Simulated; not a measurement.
# How long does CCSD(T) take for AlSnH2ClF?

AlSnH2ClF has 6 atoms, and is taken here with a charge of −1 and with spin multiplicity 1. A run at the CCSD(T)/def2-SVPD level (122 basis functions) took 19 s, on 2 threads of an Intel Xeon Platinum 8375C (Ice Lake). Every run below took under a minute.

Neighbour distances include: Sn–Cl 2.55 Å, Al–Sn 2.63 Å, Al–F 1.73 Å, Sn–H 1.97 Å. Single points, computed with an electronic-structure code. Settings: core potential. Each run used 2 threads of an Intel Xeon Platinum 8375C (Ice Lake).

| Method | Basis | Energy (hartree) | Correlation energy (hartree) | Wall time | Notes |
| --- | --- | --- | --- | --- | --- |
| MP2 | def2-TZVPPD (229 functions) | −1016.47357 | −0.86260 | 8.4 s | 15 frozen orbitals |
| CCSD(T) | def2-SVPD (122 functions) | −1015.84037 | −0.58812 | 19 s | 15 frozen orbitals |

No ratio is drawn from the two times, since the runs differ in settings.

The CCSD(T)/def2-SVPD run was launched with `dft run input.yaml --threads 2 --pin off --max-ram 4350MiB --events-out events.jsonl --progress --plain --runs-dir runs`.

Times are wall-clock times, each measured once on a shared host, where other jobs can slow it. The times of the program are those of a development build of December 2026. Unless noted, its times include a search for a lower state from other starts. Results belong to these settings; their convergence is not shown here.
